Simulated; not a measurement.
# BSiH5F at 12 levels of theory: results, times and hardware

BSiH5F has 8 atoms, and is taken here as neutral and with spin multiplicity 2. A run at the CCSD(T)/def2-TZVPP level (174 basis functions) took 65 s, on 4 threads of an Arm Neoverse V1. Every run below took under five minutes.

Neighbour distances: Si–F 1.69 Å, B–Si 2.19 Å, Si–H 1.48 to 1.69 Å, B–H 1.18 to 1.28 Å. The geometry comes from a search for a transition state. Single points, computed with an electronic-structure code. Settings: unrestricted. Each run used 4 threads of an Arm Neoverse V1.

| Method | Basis | Energy (hartree) | Correlation energy (hartree) | Wall time | Notes |
| --- | --- | --- | --- | --- | --- |
| BLYP-D4 | def2-TZVPP (174 functions) | −417.14856 | – | 1.9 s |  |
| PBE-D4 | def2-TZVPP (174 functions) | −416.87834 | – | 1.9 s |  |
| B97M-V | def2-TZVPP (174 functions) | −417.06741 | – | 8.0 s |  |
| r²SCAN-D4 | def2-TZVPP (174 functions) | −417.08330 | – | 3.9 s |  |
| HF | STO-3G (24 functions) | −410.70310 | – | 0.20 s |  |
| B3LYP-D4 | def2-TZVPP (174 functions) | −417.20751 | – | 2.1 s |  |
| PBE0-D4 | def2-TZVPP (174 functions) | −416.90960 | – | 2.6 s |  |
| ωB97M-V | def2-TZVPP (174 functions) | −417.08663 | – | 8.5 s |  |
| B2PLYP | def2-TZVPP (174 functions) | −416.95652 | – | 4.2 s | 7 frozen orbitals |
| MP2 | def2-QZVPP (334 functions) | −416.48859 | −0.54362 | 16 s | 7 frozen orbitals |
| RPA@PBE | def2-TZVPP (174 functions) | −416.76977 | −0.89372 | 4.2 s | 7 frozen orbitals |
| CCSD(T) | def2-TZVPP (174 functions) | −416.48861 | −0.55964 | 65 s | 7 frozen orbitals |

No ratio to PBE-D4/def2-TZVPP is drawn for the higher levels, because of different settings or searches for a lower state.

The CCSD(T)/def2-TZVPP run was launched with `dft run in.yaml --threads 4 --pin off --events-out ev --progress --plain --max-ram 9574MiB`.

Each time is the wall time of a single run on a host shared with other jobs, which makes it rough. The times of the program are those of a development build of December 2026. Unless noted, its times include a search for a lower state from other starts. Results belong to these settings; their convergence is not shown here.
